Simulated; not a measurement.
# Timings for Os6: PBE, RPA@PBE and more

Os6 has 6 atoms, and is taken here with a charge of −1 and with spin multiplicity 2. A run at the RPA@PBE/def2-TZVPD level (258 basis functions) needed 62 s, on 4 threads of an Arm Neoverse V2, building on an earlier run. Every run below took under five minutes.

Neighbour distances: Os–Os 2.44 to 2.54 Å. Single points, run with an electronic-structure code. Settings: def2-TZVPD (258 functions); unrestricted; no search from other starts; core potential; started from an earlier run. Each one ran with 4 threads of an Arm Neoverse V2.

| Method | Energy (hartree) | Correlation energy (hartree) | Wall time | Notes |
| --- | --- | --- | --- | --- |
| BLYP-D4 | −544.17896 | – | 73 s |  |
| PBE-D4 | −544.55335 | – | 66 s | also forces |
| r²SCAN-D4 | −544.44809 | – | 3.0 min |  |
| HSE06-D4 | −544.05153 | – | 72 s |  |
| PBE0-D4 | −544.04459 | – | 3.4 min |  |
| MP2 | −541.64022 | −2.72456 | 2.2 min | no frozen orbitals |
| RPA@PBE | −542.34954 | −3.98200 | 62 s | no frozen orbitals |

No ratio to PBE-D4 is drawn for the higher levels, since the runs differ in settings. ⟨S²⟩ of the unrestricted determinant reaches 11.38, against 0.75 for a pure spin state.

The RPA@PBE run was launched with `dft run in.yaml --threads 4 --pin off --events-out ev --progress --plain --max-ram 4787MiB`.

Times are wall-clock times, each measured once on a shared host, where other jobs can slow it. The times of the program are those of a development build of December 2026. The results hold for the settings shown, and need not be converged.
